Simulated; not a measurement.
# The cost of calculations on Ti27GaC3N27H9

The system is a slab of composition Ti27GaC3N27H9. A run at the r²SCAN+rVV10 level (67 atoms, 3×3×1 k mesh) finished in 11 s, on one NVIDIA H100 GPU and 4 threads of an AMD EPYC 7R13 (Zen 3).

Cell: 67 atoms, edges of 8.994, 8.994 and 19.740 Å, angles of 90°. Single points with forces, computed with an electronic-structure code. Settings: a 3×3×1 k mesh; no spin polarisation. Hardware for each run: one NVIDIA H100 GPU and 4 threads of an AMD EPYC 7R13 (Zen 3).

| Method | Basis | Gap (eV) | Largest force (eV/Å) | Wall time |
| --- | --- | --- | --- | --- |
| PBEsol | PAW, 420 eV | none | 2.563 | 3.3 s |
| RPBE | PAW, 420 eV | none | 2.131 | 3.6 s |
| r²SCAN+rVV10 | PAW, 500 eV | none | 2.305 | 11 s |

No ratio to PBEsol is drawn for r²SCAN+rVV10, since the runs differ in settings. The forces show that the atoms are well away from equilibrium.

Each time is the wall time of a single run on a host shared with other jobs, which makes it rough. Other jobs may have used the GPU too. The program was a development build of December 2026, and later builds may differ in speed. The results hold for the settings shown, and need not be converged.
